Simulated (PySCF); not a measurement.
# The cost of calculations on C2H8BOSi

C2H8BOSi (SMILES C=C[BH2-]O[SiH3]) has 13 atoms, and is taken here with a charge of −1 and with spin multiplicity 1. A run at the CCSD/def2-SVP level (114 basis functions) took 58 s in PySCF, on 1 thread of an Intel Xeon at 2.7 GHz. Every run below took under five minutes.

Neighbour distances include: Si–O 1.55 Å, B–O 1.50 Å, C–C 1.32 Å, B–C 1.61 Å. Single points, run with PySCF 2.14.0. Each one ran with 1 thread of an Intel Xeon at 2.7 GHz.

| Method | Basis | Energy (hartree) | Correlation energy (hartree) | HOMO–LUMO gap (eV) | Wall time | Notes |
| --- | --- | --- | --- | --- | --- | --- |
| BLYP | def2-SVP (114 functions) | −470.32758 | – | 4.71 | 58 s | also forces |
| PBE | 6-311+G** (166 functions) | −470.31743 | – | 3.57 | 2.1 min | also forces |
| TPSS | STO-3G (37 functions) | −464.94257 | – | 4.52 | 36 s | also forces |
| HF | def2-SVP (114 functions) | −468.68890 | – | 13.38 | 14 s | also forces |
| B3LYP | 6-31G* (95 functions) | −470.65600 | – | 6.26 | 51 s | Cartesian functions; also forces |
| PBE0 | def2-SVP (114 functions) | −470.08065 | – | 6.90 | 55 s | also forces |
| CCSD | def2-SVP (114 functions) | −469.41428 | −0.72537 | – | 58 s | 9 frozen orbitals |

With matching settings and hardware, PBE0/def2-SVP took about as long as BLYP/def2-SVP. No ratio to BLYP/def2-SVP is drawn for TPSS/STO-3G, B3LYP/6-31G* or CCSD/def2-SVP, since the runs differ in settings. The highest filled level lies above zero in at least one run, where the extra charge is then held only by the finite basis.

The CCSD/def2-SVP run was launched with `OMP_NUM_THREADS=1 python job.py`.

Each time is the wall time of a single run on a shared host, where other jobs can slow it. The results hold for the settings shown, and need not be converged.
